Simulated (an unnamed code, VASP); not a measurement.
# SrGe2Se3: PBEsol and r²SCAN

The system is a crystal of composition SrGe2Se3. A relaxation of cell and atoms at the r²SCAN+rVV10 level (6 atoms, 6×6×2 k mesh) finished in 40 min in VASP, with 1 MPI rank on an AMD EPYC (Zen 5).

Starting cell: 6 atoms, space group P-3m1, edges of 4.088, 4.088 and 10.102 Å, angles of 90°, 90° and 120°, 24.37 Å³ per atom. Relaxation of cell and atoms, computed with VASP 6.6.1. Settings: plane waves to 550 eV with PAW (Ge_d, Se, Sr_sv); a 6×6×2 k mesh; no spin polarisation. r²SCAN+rVV10 took 40 min with 1 MPI rank on an AMD EPYC (Zen 5). Result: relaxed volume 24.94 Å³/atom, gap 1.00 eV.

The time of r²SCAN+rVV10 includes a first relaxation with PBE, which took 7.4 min.

Starting cell: 6 atoms, space group P-3m1, edges of 4.285, 4.285 and 10.489 Å, angles of 90°, 90° and 120°, 27.80 Å³ per atom. Relaxation of cell and atoms, run with the unnamed code. Settings: plane waves to 420 eV with PAW; a 6×6×2 k mesh; no spin polarisation; PBEsol. Result: relaxed volume 24.37 Å³/atom, gap 0.73 eV.

Each step of the r²SCAN+rVV10 run was launched with `mpirun -np 1 vasp_std > vasp.out`.

Each time is the wall time of a single run on a host shared with other jobs, which makes it rough. The unnamed code was a development build of December 2026. Gaps are read on the k mesh, which can miss the band edges. Results belong to these settings; their convergence is not shown here.
